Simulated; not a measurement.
# CNZn: results and run times by method

CNZn (SMILES N#[C][Zn]) has 3 atoms, and is taken here as neutral and with spin multiplicity 2. A geometry optimisation at the B2PLYP/def2-TZVPP level (126 basis functions) took 41 s, on 2 threads of an Arm Neoverse V1. Every run below took under a minute.

Neighbour distances at the start: Zn–C 1.96 Å, C–N 1.16 Å. Geometry optimisations, computed with an electronic-structure code. Settings: def2-TZVPP (126 functions); unrestricted. Each run used 2 threads of an Arm Neoverse V1.
- PBE-D4: 13 s; energy −1871.85999 hartree, dipole 4.05 D
- r²SCAN-D4: 31 s; energy −1872.16720 hartree, dipole 4.22 D
- B3LYP-D4: 15 s; energy −1872.29056 hartree, dipole 4.48 D
- B2PLYP (11 frozen orbitals): 41 s; energy −1871.89005 hartree

No ratio to PBE-D4 is drawn for r²SCAN-D4, B3LYP-D4 or B2PLYP, because of possibly different numbers of steps.

The B2PLYP run was launched with `dft run input.yaml --threads 2 --pin off --max-ram 5120MiB --backend cpu --events-out ev --progress --plain --runs-dir out`.

Times are wall-clock times, each measured once on a shared host, where other jobs can slow it. The times of the program are those of a development build of December 2026. Unless noted, its times include a search for a lower state from other starts. Results belong to these settings; their convergence is not shown here.
